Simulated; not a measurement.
# The cost of calculations on Ge8O15

The system is a supercell of composition Ge8O15 with a charge of −1 per cell. A run at the HSE06 level (23 atoms, 1×1×1 shifted k mesh) finished in 23 s, on one NVIDIA H100 GPU and 2 threads of an AMD EPYC 7R13 (Zen 3), building on an earlier run. Every run below took under a minute.

Cell: 23 atoms, edges of 6.347, 6.347 and 5.811 Å, angles of 90°, 10.18 Å³ per atom. Single points with forces, run with an electronic-structure code. Settings: a 1×1×1 shifted k mesh; spin-polarised; total moment held. Each one ran with one NVIDIA H100 GPU and 2 threads of an AMD EPYC 7R13 (Zen 3).

| Method | Basis | Gap (eV) | Largest force (eV/Å) | Net moment (μB) | Wall time | Notes |
| --- | --- | --- | --- | --- | --- | --- |
| PBE | PAW (an earlier set), 550 eV | 0.40 | 0.015 | 1.00 | 2.2 s |  |
| r²SCAN | PAW (an earlier set), 500 eV | 0.77 | 0.420 | 1.00 | 2.0 s |  |
| HSE06 | PAW (an earlier set), 420 eV | 1.49 | 0.517 | 1.00 | 23 s | started from an earlier run; also populations, field gradients and analysis of states |

No ratio to PBE is drawn for r²SCAN or HSE06, since the runs differ in settings. At one k point in this cell, the results of HSE06 may be off.

Times are wall-clock times, each measured once on a host shared with other jobs, which makes it rough. Other jobs may have used the GPU too. The times of the program are those of a development build of December 2026. With spin, its times can include a search for a lower state. Gaps lie between the cell's highest filled and lowest empty level on the k mesh. The 1×1×1 mesh is coarse, and a denser one would cost more. The results hold for the settings shown, and need not be converged.
